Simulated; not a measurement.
# Zn2SiH2O3Cl4 at 12 levels of theory: results, times and hardware

Zn2SiH2O3Cl4 has 12 atoms, and is taken here as neutral and with spin multiplicity 1. A run at the CCSD(T)/def2-TZVPP level (459 basis functions) finished in 68 s, on one NVIDIA H100 GPU and 4 threads of an AMD EPYC 7R13 (Zen 3). Every run below took under five minutes.

Neighbour distances include: Zn–Cl 2.70 Å, Zn–O 1.76 to 1.83 Å, Si–Cl 2.03 to 2.05 Å, Si–O 1.59 Å. The geometry need not be a minimum. Single points, computed with an electronic-structure code.

| Method | Basis | Energy (hartree) | Correlation energy (hartree) | HOMO–LUMO gap (eV) | Wall time | Hardware | Notes |
| --- | --- | --- | --- | --- | --- | --- | --- |
| LDA | def2-TZVPP (459 functions) | −5901.99074 | – | – | 4.6 s | 1 × NVIDIA H100 + 4 threads, AMD EPYC 7R13 (Zen 3) |  |
| PBE-D4 | def2-TZVPP (459 functions) | −5914.80028 | – | – | 4.9 s | 1 × NVIDIA H100 + 4 threads, AMD EPYC 7R13 (Zen 3) |  |
| B97M-V | def2-TZVPP (459 functions) | −5915.12213 | – | – | 8.0 s | 1 × NVIDIA H100 + 4 threads, AMD EPYC 7R13 (Zen 3) |  |
| r²SCAN-D4 | def2-TZVPP (459 functions) | −5916.18400 | – | – | 5.5 s | 1 × NVIDIA H100 + 4 threads, AMD EPYC 7R13 (Zen 3) |  |
| HF | STO-3G (98 functions) | −5841.41200 | – | – | 4.1 s | 4 threads, AMD EPYC 7R13 (Zen 3) |  |
| B3LYP-D4 | def2-TZVPP (459 functions) | −5916.64614 | – | – | 6.5 s | 1 × NVIDIA H100 + 4 threads, AMD EPYC 7R13 (Zen 3) |  |
| PBE0-D4 | def2-TZVPP (459 functions) | −5914.99967 | – | 6.51 | 10 s | 1 × NVIDIA H100 + 4 threads, AMD EPYC 7R13 (Zen 3) |  |
| ωB97M-V | def2-TZVPP (459 functions) | −5916.10161 | – | – | 7.5 s | 1 × NVIDIA H100 + 4 threads, AMD EPYC 7R13 (Zen 3) |  |
| B2PLYP | def2-TZVPP (459 functions) | −5915.12132 | – | – | 9.0 s | 1 × NVIDIA H100 + 4 threads, AMD EPYC 7R13 (Zen 3) | 46 frozen orbitals |
| MP2 | def2-QZVPP (781 functions) | −5911.76047 | −2.83614 | – | 9.0 s | 1 × NVIDIA H100 + 4 threads, AMD EPYC 7R13 (Zen 3) | 46 frozen orbitals |
| RPA@PBE | def2-TZVPP (459 functions) | −5912.33818 | −3.75915 | – | 9.0 s | 1 × NVIDIA H100 + 4 threads, AMD EPYC 7R13 (Zen 3) | 46 frozen orbitals |
| CCSD(T) | def2-TZVPP (459 functions) | −5911.43674 | −2.67066 | – | 68 s | 1 × NVIDIA H100 + 4 threads, AMD EPYC 7R13 (Zen 3) | 46 frozen orbitals |

No ratio to PBE-D4/def2-TZVPP is drawn for the higher levels, because of different settings or a GPU on a shared host.

The CCSD(T)/def2-TZVPP run was launched with `dft run in.yaml --threads 4 --pin off --events-out ev --progress --plain --max-ram 66560MiB --backend cuda --devices 0, --max-vram 37GiB`.

Each time is the wall time of a single run on a host shared with other jobs, which makes it rough. Other jobs may have used the GPU too. The program was a development build of December 2026, and later builds may differ in speed. Unless noted, its times include a search for a lower state from other starts. Results belong to these settings; their convergence is not shown here.
